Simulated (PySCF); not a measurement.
# Timings for C6H8Se: KT3 and LC-ωPBE

C6H8Se (SMILES C#CC1CCC[Se]1) has 15 atoms, and is taken here as neutral and with spin multiplicity 1. An NMR calculation at the LC-ωPBE/6-31G* level (132 basis functions) needed 19 s in PySCF, on 1 thread of an Arm Neoverse V2. Every run below took under a minute.

Neighbour distances: C–Se 1.98 to 2.03 Å, C–C 1.20 to 1.53 Å, C–H 1.05 to 1.10 Å. NMR calculations, run with PySCF 2.14.0 (with in-house routines). Settings: density fitting. Hardware for each run: 1 thread of an Arm Neoverse V2.

| Method | Basis | Mean C shielding (ppm) | Mean H shielding (ppm) | HOMO–LUMO gap (eV) | Wall time | Notes |
| --- | --- | --- | --- | --- | --- | --- |
| KT3 | pcSseg-1 (183 functions) | 132.2 | 29.07 | 3.79 | 29 s |  |
| LC-ωPBE | 6-31G* (132 functions) | 152.4 | 29.84 | 10.92 | 19 s | continuum solvent, acetone; also field gradients |

No ratio is drawn from the two times, since the runs differ in settings.

Each time is the wall time of a single run on a host shared with other jobs, which makes it rough. The results hold for the settings shown, and need not be converged.
